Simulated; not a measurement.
# C5H7FNO: results and run times by method

C5H7FNO (SMILES Cc1coc(F)[n+]1C) has 15 atoms, and is taken here with a charge of +1 and with spin multiplicity 1. A run at the CCSD(T)/def2-SVP level (147 basis functions) needed 41 s, on 4 threads of an Arm Neoverse V1.

Neighbour distances include: C–F 1.28 Å, C–O 1.29 to 1.39 Å, C–N 1.32 to 1.47 Å, C–C 1.35 to 1.49 Å. Single points, computed with an electronic-structure code. Hardware for each run: 4 threads of an Arm Neoverse V1.
- MP2 (def2-TZVPP, 346 functions; 8 frozen orbitals): 9.3 s; energy −423.55398 hartree, correlation energy −1.47157 hartree
- CCSD(T) (def2-SVP, 147 functions; 8 frozen orbitals): 41 s; energy −422.86834 hartree, correlation energy −1.27695 hartree

No ratio is drawn from the two times, since the runs differ in settings.

Another geometry was used too. Neighbour distances include: C–F 1.29 Å, C–O 1.29 to 1.36 Å, C–N 1.32 to 1.44 Å, C–C 1.36 to 1.47 Å. Single point, computed with an electronic-structure code. Settings: def2-SVP (147 functions); no search from other starts. r²SCAN-D4 took 1.9 s on 4 threads of an Arm Neoverse V1. Result: energy −423.75542 hartree.

The CCSD(T)/def2-SVP run was launched with `dft run input.yaml --threads 4 --pin off --max-ram 7830MiB --events-out events.jsonl --progress --plain --runs-dir runs`.

Times are wall-clock times, each measured once on a shared host, where other jobs can slow it. The times of the program are those of a development build of December 2026. Unless noted, its times include a search for a lower state from other starts. Results belong to these settings; their convergence is not shown here.
